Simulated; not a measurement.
Timings for Sn2Si: PBE, CCSD(T) and more

Sn2Si has 3 atoms, and is taken here with a charge of −1 and with spin multiplicity 2. A run at the CCSD(T)/def2-TZVPPD level (160 basis functions) needed 28 s, on 4 threads of an Intel Xeon 6975P-C (Granite Rapids), building on an earlier run. Every run below took under a minute.

Neighbour distances: Sn–Sn 2.97 Å, Sn–Si 2.51 Å. Single points, computed with an electronic-structure code. Settings: unrestricted; no search from other starts; core potential; started from an earlier run. Each one ran with 4 threads of an Intel Xeon 6975P-C (Granite Rapids).

Method     Basis                        Energy (hartree)  Correlation energy (hartree)  Wall time  Notes
BLYP-D4    def2-TZVPD (155 functions)   −718.09017        –                             1.4 s
PBE-D4     def2-TZVPD (155 functions)   −718.04054        –                             1.2 s
r²SCAN-D4  def2-TZVPD (155 functions)   −718.31183        –                             2.8 s
HF         def2-TZVPD (155 functions)   −715.67996        –                             3.8 s
B3LYP-D4   def2-TZVPD (155 functions)   −718.34650        –                             2.3 s
PBE0-D4    def2-TZVPD (155 functions)   −718.07191        –                             2.1 s
ωB97X-V    def2-TZVPD (155 functions)   −718.05926        –                             11 s
B2PLYP     def2-TZVPD (155 functions)   −717.63995        –                             8.5 s      13 frozen orbitals; also forces
MP2        def2-TZVPD (155 functions)   −716.41899        −0.73901                      3.4 s      13 frozen orbitals
RPA@PBE    def2-TZVPD (155 functions)   −716.67008        −1.03374                      2.5 s      13 frozen orbitals
CCSD(T)    def2-TZVPPD (160 functions)  −716.43751        −0.75749                      28 s       13 frozen orbitals

No ratio to PBE-D4/def2-TZVPD is drawn for the higher levels, because of different settings or a start from an earlier run. The highest filled level lies above zero in at least one run, where the extra charge is then held only by the finite basis.

The CCSD(T)/def2-TZVPPD run was launched with:
    dft run in.yaml --threads 4 --pin off --events-out ev --progress --plain --max-ram 3916MiB

Each time is the wall time of a single run on a host shared with other jobs, which makes it rough. The program was a development build of December 2026, and later builds may differ in speed. Results belong to these settings; their convergence is not shown here.
